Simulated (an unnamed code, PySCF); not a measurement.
C2F2S: results and run times by method

C2F2S has 5 atoms, and is taken here with a charge of +1 and with spin multiplicity 2. A run at the MP2/pc-2 level (154 basis functions) needed 5.2 min in PySCF, on 1 thread of an AMD EPYC 7R43 (Zen 3).

Neighbour distances: C–S 1.56 Å, C–F 1.33 Å, C–C 1.31 Å. Single point, computed with the unnamed code. Settings: def2-TZVPD (200 functions); unrestricted PBE0. Result: energy −673.38604 hartree.

Another geometry was used too. Neighbour distances: C–S 1.55 Å, C–F 1.34 Å, C–C 1.31 Å. Single point with forces, run with PySCF 2.14.0. Settings: pc-2 (154 functions); unrestricted. MP2 (9 frozen orbitals) took 5.2 min on 1 thread of an AMD EPYC 7R43 (Zen 3). Result: energy −672.74157 hartree, correlation energy −0.87238 hartree.

⟨S²⟩ of the unrestricted determinant reaches 1.21, against 0.75 for a pure spin state.

The MP2/pc-2 run was launched with:
    OMP_NUM_THREADS=1 python job.py

Each time is the wall time of a single run on a shared host, where other jobs can slow it. The unnamed code was a development build of December 2026. Results belong to these settings; their convergence is not shown here.
